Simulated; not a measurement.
# Timings for MoH4: PBE, PBE0 and more

MoH4 has 5 atoms, and is taken here with a charge of −1 and with spin multiplicity 4, which need not be its ground state. A run at the PBE0-D4/def2-TZVPD level (76 basis functions) took 4.5 s, on 4 threads of an Arm Neoverse V2.

Neighbour distances: Mo–H 1.69 Å. Single points, run with an electronic-structure code. Settings: def2-TZVPD (76 functions); unrestricted; no search from other starts; core potential. Hardware for each run: 4 threads of an Arm Neoverse V2.
- PBE-D4 (started from an earlier run): 1.4 s; energy −70.53561 hartree
- r²SCAN-D4 (started from an earlier run): 2.8 s; energy −70.54976 hartree
- PBE0-D4: 4.5 s; energy −70.49959 hartree

No ratio to PBE-D4 is drawn for r²SCAN-D4 or PBE0-D4, because of different settings or a start from an earlier run. The highest filled level lies above zero in at least one run, where the extra charge is then held only by the finite basis.

The PBE0-D4 run was launched with `dft run in.yaml --threads 4 --pin off --events-out ev --progress --plain --max-ram 3916MiB`.

Each time is the wall time of a single run on a shared host, where other jobs can slow it. The times of the program are those of a development build of December 2026. The results hold for the settings shown, and need not be converged.
